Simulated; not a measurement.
# How long does MP2 take for C4H4CoN4O2?

C4H4CoN4O2 has 15 atoms, and is taken here with a charge of −1 and with spin multiplicity 3, which need not be its ground state. A run at the MP2/def2-SVPD level (272 basis functions) needed 1.8 min, on 4 threads of an AMD EPYC 7R43 (Zen 3), building on an earlier run.

Neighbour distances: Co–O 2.31 Å, Co–C 1.93 Å, C–N 1.18 Å, O–H 0.98 Å. Single points, computed with an electronic-structure code. Settings: unrestricted; no search from other starts; started from an earlier run. Each one ran with 4 threads of an AMD EPYC 7R43 (Zen 3).

| Method | Basis | Energy (hartree) | Correlation energy (hartree) | Wall time | Notes |
| --- | --- | --- | --- | --- | --- |
| LDA | def2-TZVPD (460 functions) | −1900.59154 | – | 46 s |  |
| PBE-D4 | def2-TZVPD (460 functions) | −1906.56794 | – | 64 s |  |
| r²SCAN-D4 | def2-TZVPD (460 functions) | −1907.08539 | – | 4.9 min |  |
| HF | STO-3G (72 functions) | −1880.92071 | – | 8.0 s |  |
| MP2 | def2-SVPD (272 functions) | −1904.17685 | −2.02253 | 1.8 min | 15 frozen orbitals |

No ratio to PBE-D4/def2-TZVPD is drawn for r²SCAN-D4/def2-TZVPD or MP2/def2-SVPD, because of different settings or a start from an earlier run. ⟨S²⟩ of the unrestricted determinant reaches 3.00, against 2.00 for a pure spin state.

The MP2/def2-SVPD run was launched with `dft run in.yaml --threads 4 --pin off --events-out ev --progress --plain --max-ram 9574MiB`.

Times are wall-clock times, each measured once on a host shared with other jobs, which makes it rough. The program was a development build of December 2026, and later builds may differ in speed. The results hold for the settings shown, and need not be converged.
